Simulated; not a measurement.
# C4H7ClOSi at 3 levels of theory: results, times and hardware

C4H7ClOSi (SMILES ClC[SiH]1CC=CO1) has 14 atoms, and is taken here as neutral and with spin multiplicity 1. A run at the CCSD(T)/def2-SVP level (141 basis functions) took 26 s, on 4 threads of an Arm Neoverse V1.

Neighbour distances include: C–Cl 1.79 Å, Si–O 1.70 Å, Si–C 1.88 to 1.89 Å, C–O 1.36 Å. Single points, computed with an electronic-structure code. Each one ran with 4 threads of an Arm Neoverse V1.

| Method | Basis | Energy (hartree) | Correlation energy (hartree) | Wall time | Notes |
| --- | --- | --- | --- | --- | --- |
| MP2 | def2-TZVPP (337 functions) | −980.17815 | −1.19464 | 12 s | 15 frozen orbitals |
| CCSD(T) | def2-SVP (141 functions) | −979.49457 | −1.04317 | 26 s | 15 frozen orbitals |

No cost ratio is given, since the runs differ in settings.

Another geometry was used too. Neighbour distances include: C–Cl 1.78 Å, Si–O 1.65 Å, Si–C 1.90 to 1.91 Å, C–O 1.37 Å. Single point, run with an electronic-structure code. Settings: def2-SVP (141 functions); no search from other starts. r²SCAN-D4 took 2.0 s on 4 threads of an Arm Neoverse V1. Result: energy −980.97747 hartree.

The CCSD(T)/def2-SVP run was launched with `dft run input.yaml --threads 4 --pin off --max-ram 7830MiB --events-out events.jsonl --progress --plain --runs-dir runs`.

Each time is the wall time of a single run on a shared host, where other jobs can slow it. The program was a development build of December 2026, and later builds may differ in speed. Unless noted, its times include a search for a lower state from other starts. The results hold for the settings shown, and need not be converged.
